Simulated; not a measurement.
What PBE and HSE06 cost for In17Ga15As32

The system is a periodic cell of composition In17Ga15As32. A run at the HSE06 level (64 atoms, 1×1×1 k mesh) took 44 s, on one NVIDIA GB300 GPU and 32 threads of an Arm Neoverse V2. Every run below took under a minute.

Cell: 64 atoms, space group P1, edges of 11.772 Å, angles of 90°, 25.49 Å³ per atom. Single points with forces, populations and analysis of states, computed with an electronic-structure code. Settings: a 1×1×1 k mesh; no spin polarisation. Each run used one NVIDIA GB300 GPU and 32 threads of an Arm Neoverse V2.

Method  Basis        Gap (eV)  Largest force (eV/Å)  Wall time
PBE     PAW, 420 eV  none      0.113                 3.8 s
r²SCAN  PAW, 500 eV  0.37      0.079                 5.0 s
HSE06   PAW, 420 eV  0.77      0.085                 44 s

No ratio to PBE is drawn for r²SCAN or HSE06, because of different settings or a GPU on a shared host. HSE06 gives a gap of 0.77 eV where PBE gives none.

Times are wall-clock times, each measured once on a shared host, where other jobs can slow it. Other jobs may have used the GPU too. The program was a development build of December 2026, and later builds may differ in speed. Gaps are read on the k mesh, which can miss the band edges. The 1×1×1 mesh is coarse, and a denser one would cost more. Results belong to these settings; their convergence is not shown here.
